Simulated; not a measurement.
# Au2SiSbN3 at 2 levels of theory: results, times and hardware

The system is a crystal of composition Au2SiSbN3. A run at the r²SCAN level (7 atoms, 10×6×6 k mesh) took 2.9 min, on 1 thread of an Arm Neoverse N1. Every run below took under ten minutes.

Cell: 7 atoms, space group Amm2, edges of 3.442, 5.725 and 5.725 Å, angles of 94.3°, 90° and 90°, 16.07 Å³ per atom. Single points with forces and stress, computed with an electronic-structure code. Settings: a 10×6×6 k mesh; no spin polarisation. Hardware for each run: 1 thread of an Arm Neoverse N1.
- PBE (plane waves to 420 eV with PAW; also bands on a path, DOS, Bader charges, populations and fields on a grid): 6.9 min; no gap, pressure 0.0 GPa, largest force 0.005 eV/Å
- r²SCAN (plane waves to 500 eV with PAW): 2.9 min; no gap, pressure −3.0 GPa, largest force 0.517 eV/Å

No cost ratio is given, since the runs differ in settings.

The r²SCAN run was launched with `dft run input.yaml --threads 1 --pin off --max-ram 2560MiB --backend cpu --events-out ev --progress --plain --runs-dir out`.

Each time is the wall time of a single run on a shared host, where other jobs can slow it. The program was a development build of December 2026, and later builds may differ in speed. The results hold for the settings shown, and need not be converged.
